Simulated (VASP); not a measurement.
# HfPb3 at 2 levels of theory: results, times and hardware

The system is a crystal of composition HfPb3. A run at the r²SCAN level (4 atoms, 7×7×7 k mesh) took 6.2 min in VASP, with 1 MPI rank on an AMD EPYC (Zen 3). Every run below took under ten minutes.

Cell: 4 atoms, space group Pm-3m, edges of 4.785 Å, angles of 90°, 27.39 Å³ per atom. Single points, run with VASP 6.6.1. Settings: no spin polarisation.
- PBE (plane waves to 520 eV with PAW (Hf_pv, Pb_d); 4×4×4 mesh): 47 s with 1 MPI rank on an AMD EPYC 9R14 (Zen 4); no gap, pressure 0.6 GPa
- r²SCAN (plane waves to 550 eV with PAW (Hf_pv, Pb_d); 7×7×7 mesh): 6.2 min with 1 MPI rank on an AMD EPYC (Zen 3); no gap, pressure −1.3 GPa

No ratio is drawn from the two times, since the runs differ in hardware and settings. The time of r²SCAN includes a first step with PBE, which took 92 s.

Each step of the r²SCAN run was launched with `mpirun -np 1 vasp_std > vasp.out`.

Each time is the wall time of a single run on a host shared with other jobs, which makes it rough. Results belong to these settings; their convergence is not shown here.
